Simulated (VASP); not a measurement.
# What PBE and r²SCAN cost for MnO

The system is a periodic cell of composition MnO. A run at the r²SCAN level (4 atoms, 3×3×3 k mesh) finished in 4.4 min in VASP, with 1 MPI rank on an AMD EPYC (Zen 5).

Cell: 4 atoms, edges of 5.444 Å, angles of 33.6°, 10.98 Å³ per atom. Single point with forces, stress and populations, computed with VASP 6.6.1. Settings: plane waves to 600 eV with PAW (Mn_pv, O); a 3×3×3 k mesh; noncollinear spin. PBE+SOC took 26 min with 1 MPI rank on an Intel Xeon. Result: pressure −0.6 GPa, largest force 0.243 eV/Å.

Another cell: 4 atoms, edges of 5.426 Å, angles of 33.6°, 10.87 Å³ per atom. Single point with forces, stress and populations, computed with VASP 6.6.1. Settings: plane waves to 660 eV with PAW (Mn_pv, O); a 3×3×3 k mesh; spin-polarised. r²SCAN took 4.4 min with 1 MPI rank on an AMD EPYC (Zen 5). Result: gap 1.79 eV, pressure −1.7 GPa, largest force 0.451 eV/Å.

The time of r²SCAN includes a first step with PBE, which took 1.7 min.

Each step of the r²SCAN run was launched with `mpirun -np 1 vasp_std > vasp.out`.

Each time is the wall time of a single run on a host shared with other jobs, which makes it rough. Gaps are read on the k mesh, which can miss the band edges. The 3×3×3 mesh is coarse, and a denser one would cost more. Some runs may not have reached the lowest state. Results belong to these settings; their convergence is not shown here.
